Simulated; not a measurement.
# The cost of calculations on C5H8N2

C5H8N2 (SMILES Cc1cccn1N) has 15 atoms, and is taken here as neutral and with spin multiplicity 1. A run at the CCSD(T)/def2-SVP level (138 basis functions) took 67 s, on 2 threads of an Intel Xeon at 2.5 GHz (Skylake/Cascade Lake).

Neighbour distances include: N–N 1.38 Å, C–N 1.37 Å, C–C 1.38 to 1.49 Å, N–H 1.02 Å. Single points, computed with an electronic-structure code. Each one ran with 2 threads of an Intel Xeon at 2.5 GHz (Skylake/Cascade Lake).
- MP2 (def2-TZVPP, 329 functions; 7 frozen orbitals): 36 s; energy −304.18846 hartree, correlation energy −1.23104 hartree
- CCSD(T) (def2-SVP, 138 functions; 7 frozen orbitals): 67 s; energy −303.71862 hartree, correlation energy −1.09556 hartree

No ratio is drawn from the two times, since the runs differ in settings.

Another geometry was used too. Neighbour distances include: N–N 1.39 Å, C–N 1.36 Å, C–C 1.37 to 1.49 Å, N–H 1.02 Å. Single point, run with an electronic-structure code. Settings: def2-SVP (138 functions); no search from other starts. r²SCAN-D4 took 5.1 s on 2 threads of an Intel Xeon at 2.5 GHz (Skylake/Cascade Lake). Result: energy −304.40912 hartree, HOMO–LUMO gap 5.32 eV.

The CCSD(T)/def2-SVP run was launched with `dft run input.yaml --threads 2 --pin off --max-ram 5220MiB --events-out events.jsonl --progress --plain --runs-dir runs`.

Each time is the wall time of a single run on a shared host, where other jobs can slow it. The times of the program are those of a development build of December 2026. Unless noted, its times include a search for a lower state from other starts. Results belong to these settings; their convergence is not shown here.
